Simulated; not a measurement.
# In12HSe12 at 3 levels of theory: results, times and hardware

The system is a supercell of composition In12HSe12 with a charge of +1 per cell. A run at the HSE06 level (25 atoms, 1×1×1 shifted k mesh) took 12 s, on one NVIDIA H100 GPU and 2 threads of an AMD EPYC 7R13 (Zen 3), building on an earlier run. Every run below took under a minute.

Cell: 25 atoms, edges of 7.947, 11.921 and 8.447 Å, angles of 76.4°, 76.4° and 60°, 26.68 Å³ per atom. Single points with forces, run with an electronic-structure code. Settings: a 1×1×1 shifted k mesh; no spin polarisation. Hardware for each run: one NVIDIA H100 GPU and 2 threads of an AMD EPYC 7R13 (Zen 3).

| Method | Basis | Gap (eV) | Largest force (eV/Å) | Wall time | Notes |
| --- | --- | --- | --- | --- | --- |
| PBEsol | PAW (an earlier set), 550 eV | 2.29 | 0.025 | 2.5 s |  |
| r²SCAN | PAW (an earlier set), 500 eV | 2.61 | 0.298 | 2.8 s |  |
| HSE06 | PAW (an earlier set), 420 eV | – | 0.397 | 12 s | started from an earlier run; also populations and analysis of states |

No ratio to PBEsol is drawn for r²SCAN or HSE06, since the runs differ in settings. At one k point in this cell, the results of HSE06 may be off.

Times are wall-clock times, each measured once on a host shared with other jobs, which makes it rough. Other jobs may have used the GPU too. The times of the program are those of a development build of December 2026. Gaps lie between the cell's highest filled and lowest empty level on the k mesh. The 1×1×1 mesh is coarse, and a denser one would cost more. The results hold for the settings shown, and need not be converged.
